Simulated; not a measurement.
# How long does r²SCAN take for ZnCl2?

The system is a crystal of composition ZnCl2. A run at the r²SCAN level (6 atoms, 8×8×8 k mesh) finished in 23 s, on 2 threads of an Arm Neoverse V1. Every run below took under a minute.

Cell: 6 atoms, space group I4_1/amd, edges of 6.196 Å, angles of 131°, 131° and 71.9°, 22.10 Å³ per atom. Single points with forces, stress and bands on a path, run with an electronic-structure code. Settings: an 8×8×8 k mesh; no spin polarisation. Each one ran with 2 threads of an Arm Neoverse V1.
- PBE (plane waves to 420 eV with PAW): 11 s; gap 3.64 eV, pressure 1.9 GPa, largest force 0.063 eV/Å
- r²SCAN (plane waves to 500 eV with PAW): 23 s; gap 4.31 eV, pressure 0.0 GPa, largest force 0.001 eV/Å

No ratio is drawn from the two times, since the runs differ in settings.

The r²SCAN run was launched with `dft run input.yaml --threads 2 --pin off --max-ram 3686MiB --backend cpu --events-out ev --progress --plain --runs-dir out`.

Times are wall-clock times, each measured once on a shared host, where other jobs can slow it. The program was a development build of December 2026, and later builds may differ in speed. Gaps are read on the k mesh, which can miss the band edges. The results hold for the settings shown, and need not be converged.
